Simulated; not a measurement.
# SnSiNH4F at 4 levels of theory: results, times and hardware

SnSiNH4F (SMILES F[SiH2][NH][SnH]) has 8 atoms, and is taken here as neutral and with spin multiplicity 1. A run at the CCSD(T)/def2-SVP level (92 basis functions) needed 9.9 s, on 1 thread of an Intel Xeon 6975P-C (Granite Rapids). Every run below took under a minute.

Neighbour distances include: Sn–N 2.08 Å, Si–F 1.63 Å, Si–N 1.73 Å, Sn–H 1.79 Å. Single points, computed with an electronic-structure code. Settings: core potential. Each one ran with 1 thread of an Intel Xeon 6975P-C (Granite Rapids).
- PBE0 (def2-TZVPD, 212 functions; also forces): 11 s; energy −660.68709 hartree, HOMO–LUMO gap 4.35 eV, dipole 2.63 D
- MP2 (def2-TZVPP, 210 functions; 11 frozen orbitals): 8.1 s; energy −659.57853 hartree, correlation energy −0.89726 hartree
- CCSD(T) (def2-SVP, 92 functions; 11 frozen orbitals): 9.9 s; energy −658.96688 hartree, correlation energy −0.60147 hartree

No ratio to PBE0/def2-TZVPD is drawn for MP2/def2-TZVPP or CCSD(T)/def2-SVP, since the runs differ in settings.

Another geometry was used too. Neighbour distances include: Sn–N 2.05 Å, Si–F 1.61 Å, Si–N 1.73 Å, Sn–H 1.82 Å. Single point, computed with an electronic-structure code. Settings: def2-SVP (92 functions); no search from other starts; core potential. r²SCAN-D4 took 1.5 s on 1 thread of an Intel Xeon 6975P-C (Granite Rapids). Result: energy −660.62909 hartree, HOMO–LUMO gap 3.05 eV.

The CCSD(T)/def2-SVP run was launched with `dft run input.yaml --threads 1 --pin off --max-ram 2610MiB --events-out events.jsonl --progress --plain --runs-dir runs`.

Times are wall-clock times, each measured once on a shared host, where other jobs can slow it. The times of the program are those of a development build of December 2026. Unless noted, its times include a search for a lower state from other starts. The results hold for the settings shown, and need not be converged.
